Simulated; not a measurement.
What HF and r²SCAN cost for C3H4Ga

C3H4Ga has 8 atoms, and is taken here as neutral and with spin multiplicity 2. A run at the r²SCAN-D4/def2-SVP level (94 basis functions) finished in 5.1 s, on 2 threads of an Intel Xeon at 2.5 GHz (Skylake/Cascade Lake). Every run below took under a minute.

Neighbour distances: Ga–C 2.24 Å, C–C 1.27 to 1.32 Å, C–H 1.07 to 1.08 Å. No bond of normal length joins C3H3Ga and H, which come within 1.92 Å. Single points, computed with an electronic-structure code. Settings: unrestricted. Each run used 2 threads of an Intel Xeon at 2.5 GHz (Skylake/Cascade Lake).

Method     Basis                    Energy (hartree)  Wall time  Notes
r²SCAN-D4  def2-SVP (94 functions)  −2041.03205       5.1 s      no search from other starts
HF         STO-3G (37 functions)    −2015.33903       12 s

No cost ratio is given, since the runs differ in settings. ⟨S²⟩ of the unrestricted determinant reaches 1.69, against 0.75 for a pure spin state.

The r²SCAN-D4/def2-SVP run was launched with:
    dft run input.yaml --threads 2 --pin off --max-ram 4350MiB --events-out events.jsonl --progress --plain --runs-dir runs

Times are wall-clock times, each measured once on a host shared with other jobs, which makes it rough. The times of the program are those of a development build of December 2026. Unless noted, its times include a search for a lower state from other starts. The results hold for the settings shown, and need not be converged.
